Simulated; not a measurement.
# How long does CCSD(T) take for C3H7FN2Si2?

C3H7FN2Si2 (SMILES N#C[SiH]1N[SiH2]CC1F) has 15 atoms, and is taken here as neutral and with spin multiplicity 1. A run at the CCSD(T)/def2-SVP level (155 basis functions) needed 42 s, on 4 threads of an Arm Neoverse V1. Every run below took under a minute.

Neighbour distances include: Si–N 1.74 to 1.77 Å, Si–C 1.87 to 1.93 Å, C–F 1.41 Å, C–N 1.17 Å. Single points, computed with an electronic-structure code. Each one ran with 4 threads of an Arm Neoverse V1.
- MP2 (def2-TZVPP, 368 functions; 16 frozen orbitals): 13 s; energy −905.45769 hartree, correlation energy −1.36229 hartree
- CCSD(T) (def2-SVP, 155 functions; 16 frozen orbitals): 42 s; energy −904.68495 hartree, correlation energy −1.18659 hartree

No ratio is drawn from the two times, since the runs differ in settings.

Another geometry was used too. Neighbour distances include: Si–N 1.72 to 1.75 Å, Si–C 1.87 to 1.92 Å, C–F 1.39 Å, C–N 1.14 Å. Single point, run with an electronic-structure code. Settings: def2-SVP (155 functions); no search from other starts. r²SCAN-D4 took 2.4 s on 4 threads of an Arm Neoverse V1. Result: energy −906.24741 hartree.

The CCSD(T)/def2-SVP run was launched with `dft run input.yaml --threads 4 --pin off --max-ram 7830MiB --events-out events.jsonl --progress --plain --runs-dir runs`.

Times are wall-clock times, each measured once on a shared host, where other jobs can slow it. The program was a development build of December 2026, and later builds may differ in speed. Unless noted, its times include a search for a lower state from other starts. The results hold for the settings shown, and need not be converged.
